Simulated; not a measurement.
Timings for C6H7B: HF and r²SCAN

C6H7B (SMILES BC#CC1=CCC1) has 14 atoms, and is taken here as neutral and with spin multiplicity 1. A run at the r²SCAN-D4/def2-SVP level (133 basis functions) took 1.2 s, on 4 threads of an Arm Neoverse V2. Every run below took under ten seconds.

Neighbour distances: C–C 1.22 to 1.55 Å, B–C 1.49 Å, C–H 1.07 to 1.09 Å, B–H 1.17 Å. Single points, run with an electronic-structure code. Each one ran with 4 threads of an Arm Neoverse V2.

Method     Basis                     Energy (hartree)  Wall time  Notes
r²SCAN-D4  def2-SVP (133 functions)  −257.22081        1.2 s      no search from other starts
HF         STO-3G (42 functions)     −252.73976        0.12 s

No ratio is drawn from the two times, since the runs differ in settings.

The r²SCAN-D4/def2-SVP run was launched with:
    dft run input.yaml --threads 4 --pin off --max-ram 7830MiB --events-out events.jsonl --progress --plain --runs-dir runs

Each time is the wall time of a single run on a host shared with other jobs, which makes it rough. The program was a development build of December 2026, and later builds may differ in speed. Unless noted, its times include a search for a lower state from other starts. Results belong to these settings; their convergence is not shown here.
